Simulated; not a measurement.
The cost of calculations on C2H7GeNSi

C2H7GeNSi (SMILES C[SiH]([GeH3])C#N) has 12 atoms, and is taken here as neutral and with spin multiplicity 1. A run at the CCSD(T)/def2-TZVPP level (281 basis functions) finished in 5.4 min, on 4 threads of an Arm Neoverse V1. Every run below took under ten minutes.

Neighbour distances include: Ge–Si 2.38 Å, Si–C 1.86 to 1.87 Å, C–N 1.15 Å, Ge–H 1.53 to 1.54 Å. Single points, run with an electronic-structure code. Hardware for each run: 4 threads of an Arm Neoverse V1.

Method     Basis                       Energy (hartree)  Correlation energy (hartree)  HOMO–LUMO gap (eV)  Dipole (D)  Wall time  Notes
PBE-D4     def2-TZVPP (281 functions)  −2501.10132       –                             5.74                3.90        3.3 s      also forces
r²SCAN-D4  def2-TZVPP (281 functions)  −2501.62317       –                             6.21                3.96        6.5 s      also forces
PBE0-D4    def2-TZVPP (281 functions)  −2501.19483       –                             7.76                –           4.3 s
ωB97M-V    def2-TZVPP (281 functions)  −2501.53602       –                             11.65               3.93        16 s       also forces
ωB97X-V    def2-TZVPP (281 functions)  −2501.46116       –                             12.08               –           11 s
B2PLYP     def2-TZVPP (281 functions)  −2501.13445       –                             –                   –           8.0 s      17 frozen orbitals
MP2        def2-QZVPP (540 functions)  −2499.89753       −1.20356                      –                   –           36 s       17 frozen orbitals
CCSD(T)    def2-TZVPP (281 functions)  −2499.61643       −0.97899                      –                   –           5.4 min    17 frozen orbitals

With matching settings and hardware, r²SCAN-D4/def2-TZVPP took about 2.0 times as long as PBE-D4/def2-TZVPP, and ωB97M-V/def2-TZVPP about 4.9 times. No ratio to PBE-D4/def2-TZVPP is drawn for the other higher levels, since the runs differ in settings.

The CCSD(T)/def2-TZVPP run was launched with:
    dft run in.yaml --threads 4 --pin off --events-out ev --progress --plain --max-ram 10444MiB

Times are wall-clock times, each measured once on a shared host, where other jobs can slow it. The program was a development build of December 2026, and later builds may differ in speed. Unless noted, its times include a search for a lower state from other starts. Results belong to these settings; their convergence is not shown here.
